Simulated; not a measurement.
How long does CCSD(T) take for C2H7Cl2FO3W?

C2H7Cl2FO3W (SMILES C[O][W]([OH])([F])([Cl])([Cl])[O]C) has 16 atoms, and is taken here as neutral and with spin multiplicity 1. A run at the CCSD(T)/def2-TZVPP level (424 basis functions) took 35 s, on one NVIDIA H100 GPU and 4 threads of an AMD EPYC 7R13 (Zen 3). Every run below took under a minute.

Neighbour distances include: W–Cl 2.34 to 2.36 Å, W–F 1.88 Å, W–O 1.83 to 1.90 Å, C–O 1.39 to 1.40 Å. Single points, computed with an electronic-structure code. Settings: core potential. Hardware for each run: one NVIDIA H100 GPU and 4 threads of an AMD EPYC 7R13 (Zen 3).

Method      Basis                       Energy (hartree)  Correlation energy (hartree)  HOMO–LUMO gap (eV)  Dipole (D)  Wall time  Notes
LDA         def2-TZVPP (424 functions)  −1387.86546       –                             3.01                –           2.2 s
BLYP-D4     def2-TZVPP (424 functions)  −1393.84396       –                             2.97                –           2.6 s
B97M-V      def2-TZVPP (424 functions)  −1393.56721       –                             3.45                –           5.0 s
r²SCAN-D4   def2-TZVPP (424 functions)  −1393.69985       –                             3.35                4.13        4.0 s      also forces
HSE06-D4    def2-TZVPP (424 functions)  −1393.12229       –                             4.22                –           2.1 s
PBE0-D4     def2-TZVPP (424 functions)  −1393.15762       –                             4.99                –           2.4 s
r²SCANh-D4  def2-TZVPP (424 functions)  −1393.63828       –                             4.09                –           2.3 s
B2PLYP      def2-TZVPP (424 functions)  −1393.24953       –                             –                   –           3.2 s      16 frozen orbitals
MP2         def2-QZVPP (773 functions)  −1392.09596       −2.43172                      –                   –           4.7 s      16 frozen orbitals
RPA@PBE     def2-TZVPP (424 functions)  −1392.85245       −3.39175                      –                   –           7.5 s      16 frozen orbitals
CCSD(T)     def2-TZVPP (424 functions)  −1391.95509       −2.33651                      –                   –           35 s       16 frozen orbitals

No ratio to LDA/def2-TZVPP is drawn for the higher levels, because of different settings or a GPU on a shared host.

The CCSD(T)/def2-TZVPP run was launched with:
    dft run in.yaml --threads 4 --pin off --events-out ev --progress --plain --max-ram 46080MiB --backend cuda --devices 0, --max-vram 37GiB

Each time is the wall time of a single run on a host shared with other jobs, which makes it rough. Other jobs may have used the GPU too. The times of the program are those of a development build of December 2026. Unless noted, its times include a search for a lower state from other starts. Results belong to these settings; their convergence is not shown here.
